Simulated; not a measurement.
# Si2PH6F2: results and run times by method

Si2PH6F2 (SMILES F[SiH](F)[PH2+][SiH3]) has 11 atoms, and is taken here with a charge of +1 and with spin multiplicity 3, which need not be its ground state. A run at the PBE0/def2-SVPD level (166 basis functions) took 18 s, on 2 threads of an Intel Xeon Platinum 8259CL (Cascade Lake). Every run below took under a minute.

Neighbour distances: Si–P 2.32 to 2.33 Å, Si–F 1.59 Å, P–H 1.41 Å, Si–H 1.47 Å. Single point, computed with an electronic-structure code. Settings: def2-SVPD (166 functions); unrestricted. PBE0 took 18 s on 2 threads of an Intel Xeon Platinum 8259CL (Cascade Lake). Result: energy −1122.25016 hartree.

Another geometry was used too. Neighbour distances: Si–P 2.28 to 2.35 Å, Si–F 1.58 Å, P–H 1.38 Å, Si–H 1.44 to 1.46 Å. Single point, computed with an electronic-structure code. Settings: def2-SVP (112 functions); unrestricted; no search from other starts. r²SCAN-D4 took 5.4 s on 2 threads of an Intel Xeon Platinum 8259CL (Cascade Lake). Result: energy −1122.63603 hartree.

The PBE0/def2-SVPD run was launched with `dft run input.yaml --threads 2 --pin off --max-ram 4350MiB --events-out events.jsonl --progress --plain --runs-dir runs`.

Times are wall-clock times, each measured once on a shared host, where other jobs can slow it. The times of the program are those of a development build of December 2026. Unless noted, its times include a search for a lower state from other starts. The results hold for the settings shown, and need not be converged.
